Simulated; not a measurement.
# C8H20N4Zr at 3 levels of theory: results, times and hardware

C8H20N4Zr has 33 atoms, and is taken here as neutral and with spin multiplicity 3, which need not be its ground state. A run at the PBE0-D4/def2-SVP level (299 basis functions) took 55 s, on 4 threads of an Arm Neoverse V2.

Neighbour distances: Zr–N 2.25 to 2.31 Å, Zr–C 2.24 to 2.66 Å, C–N 1.32 to 1.44 Å, C–H 1.10 to 1.12 Å. Single points, computed with an electronic-structure code. Settings: def2-SVP (299 functions); unrestricted; no search from other starts; core potential. Each one ran with 4 threads of an Arm Neoverse V2.

| Method | Energy (hartree) | Wall time | Notes |
| --- | --- | --- | --- |
| PBE-D4 | −581.86787 | 23 s | started from an earlier run |
| r²SCAN-D4 | −582.22719 | 90 s | started from an earlier run |
| PBE0-D4 | −581.88741 | 55 s |  |

No ratio to PBE-D4 is drawn for r²SCAN-D4 or PBE0-D4, because of different settings or a start from an earlier run.

The PBE0-D4 run was launched with `dft run in.yaml --threads 4 --pin off --events-out ev --progress --plain --max-ram 6963MiB`.

Times are wall-clock times, each measured once on a shared host, where other jobs can slow it. The times of the program are those of a development build of December 2026. Results belong to these settings; their convergence is not shown here.
